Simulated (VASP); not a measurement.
# What PBE and r²SCAN cost for W

The system is a crystal of composition W. A relaxation of cell and atoms at the r²SCAN level (2 atoms, 8×8×8 k mesh) needed 27 min in VASP, with 1 MPI rank on an AMD EPYC 7R43 (Zen 3).

Starting cell: 2 atoms, space group I4_1/amd, edges of 3.737 Å, angles of 97.4°, 97.4° and 137.8°, 16.35 Å³ per atom. Relaxations of cell and atoms, computed with VASP 6.6.1. Settings: plane waves to 600 eV with PAW (W_sv); an 8×8×8 k mesh; no spin polarisation.

| Method | Relaxed volume (Å³/atom) | Gap (eV) | Wall time | Hardware |
| --- | --- | --- | --- | --- |
| PBE | 17.68 | none | 8.5 min | 1 MPI rank, Intel Xeon Platinum 8259CL (Cascade Lake) |
| PBEsol | 17.14 | none | 6.6 min | 1 MPI rank, Intel Xeon Platinum 8259CL (Cascade Lake) |
| r²SCAN | 17.45 | none | 27 min | 1 MPI rank, AMD EPYC 7R43 (Zen 3) |

No ratio to PBE is drawn for r²SCAN, since the runs differ in hardware. The cell relaxes to 17.45 Å³ per atom with r²SCAN, against 17.68 with PBE. The time of r²SCAN includes a first step with PBE, which took 39 s.

Each step of the r²SCAN run was launched with `mpirun -np 1 vasp_std > vasp.out`.

Each time is the wall time of a single run on a shared host, where other jobs can slow it. The results hold for the settings shown, and need not be converged.
